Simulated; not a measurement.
# The cost of calculations on AgSi63

The system is a supercell of composition AgSi63 with a charge of −1 per cell. A run at the HSE06 level (64 atoms, 1×1×1 shifted k mesh) finished in 92 s, on one NVIDIA H100 GPU and 2 threads of an AMD EPYC 7R13 (Zen 3).

Cell: 64 atoms, edges of 10.866 Å, angles of 90°, 20.04 Å³ per atom. Single points with forces, populations and analysis of states, computed with an electronic-structure code. Settings: a 1×1×1 shifted k mesh; spin-polarised; symmetry off. Each run used one NVIDIA H100 GPU and 2 threads of an AMD EPYC 7R13 (Zen 3).

| Method | Basis | Gap (eV) | Largest force (eV/Å) | Net moment (μB) | Wall time | Notes |
| --- | --- | --- | --- | --- | --- | --- |
| r²SCAN | PAW, 500 eV | 0.49 | 0.167 | 2.00 | 36 s | also fields on a grid |
| HSE06 | PAW, 420 eV | – | 0.260 | – | 92 s |  |

No cost ratio is given, since the runs differ in settings. At one k point in this cell, the results of HSE06 may be off.

The HSE06 run was launched with `dft run in.yaml --threads 2 --pin off --max-ram 30400MiB --runs-dir r --events-out ev --progress --plain --backend cuda --devices 0, --max-vram 18GiB`.

Each time is the wall time of a single run on a shared host, where other jobs can slow it. Other jobs may have used the GPU too. The program was a development build of December 2026, and later builds may differ in speed. With spin, its times can include a search for a lower state. Gaps lie between the cell's highest filled and lowest empty level on the k mesh. Results belong to these settings; their convergence is not shown here.
